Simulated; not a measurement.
# Timings for SiNH2SeF: r²SCAN, CCSD(T) and more

SiNH2SeF (SMILES N=[Si](F)[SeH]) has 6 atoms, and is taken here as neutral and with spin multiplicity 1. A run at the CCSD(T)/def2-TZVP level (159 basis functions) finished in 16 s, on 2 threads of an Intel Xeon 6975P-C (Granite Rapids). Every run below took under a minute.

Neighbour distances include: Si–Se 2.24 Å, Si–F 1.62 Å, Si–N 1.59 Å, Se–H 1.48 Å. Single points, run with an electronic-structure code. Each run used 2 threads of an Intel Xeon 6975P-C (Granite Rapids).

| Method | Basis | Energy (hartree) | Correlation energy (hartree) | HOMO–LUMO gap (eV) | Dipole (D) | Wall time | Notes |
| --- | --- | --- | --- | --- | --- | --- | --- |
| PBE0 | def2-TZVPD (195 functions) | −2846.42934 | – | 6.01 | 1.12 | 3.3 s | also forces |
| CCSD(T) | def2-TZVP (159 functions) | −2844.85152 | −0.88153 | – | – | 16 s | 16 frozen orbitals |

No cost ratio is given, since the runs differ in settings.

Another geometry was used too. Neighbour distances include: Si–Se 2.23 Å, Si–F 1.61 Å, Si–N 1.61 Å, Se–H 1.44 Å. Single point, computed with an electronic-structure code. Settings: def2-SVP (88 functions); no search from other starts. r²SCAN-D4 took 0.74 s on 2 threads of an Intel Xeon 6975P-C (Granite Rapids). Result: energy −2846.29174 hartree, HOMO–LUMO gap 4.72 eV.

The CCSD(T)/def2-TZVP run was launched with `dft run input.yaml --threads 2 --pin off --max-ram 4350MiB --events-out events.jsonl --progress --plain --runs-dir runs`.

Times are wall-clock times, each measured once on a host shared with other jobs, which makes it rough. The times of the program are those of a development build of December 2026. Unless noted, its times include a search for a lower state from other starts. The results hold for the settings shown, and need not be converged.
